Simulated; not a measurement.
C4H6BClSi: results and run times by method

C4H6BClSi (SMILES BC1=CC=C(Cl)[SiH2]1) has 13 atoms, and is taken here as neutral and with spin multiplicity 1. A run at the r²SCAN-D4/def2-SVP level (136 basis functions) needed 12 s, on 2 threads of an Intel Xeon at 2.5 GHz (Skylake/Cascade Lake). Every run below took under a minute.

Neighbour distances include: C–Cl 1.71 Å, Si–C 1.89 to 1.91 Å, C–C 1.34 to 1.44 Å, B–C 1.53 Å. Single points, computed with an electronic-structure code. Hardware for each run: 2 threads of an Intel Xeon at 2.5 GHz (Skylake/Cascade Lake).

Method     Basis                     Energy (hartree)  HOMO–LUMO gap (eV)  Wall time  Notes
r²SCAN-D4  def2-SVP (136 functions)  −929.98670        2.89                12 s       no search from other starts
HF         STO-3G (49 functions)     −917.62007        –                   3.9 s

No ratio is drawn from the two times, since the runs differ in settings. A busy host probably lengthened the run of HF/STO-3G.

The r²SCAN-D4/def2-SVP run was launched with:
    dft run input.yaml --threads 2 --pin off --max-ram 5220MiB --events-out events.jsonl --progress --plain --runs-dir runs

Each time is the wall time of a single run on a host shared with other jobs, which makes it rough. The times of the program are those of a development build of December 2026. Unless noted, its times include a search for a lower state from other starts. Results belong to these settings; their convergence is not shown here.
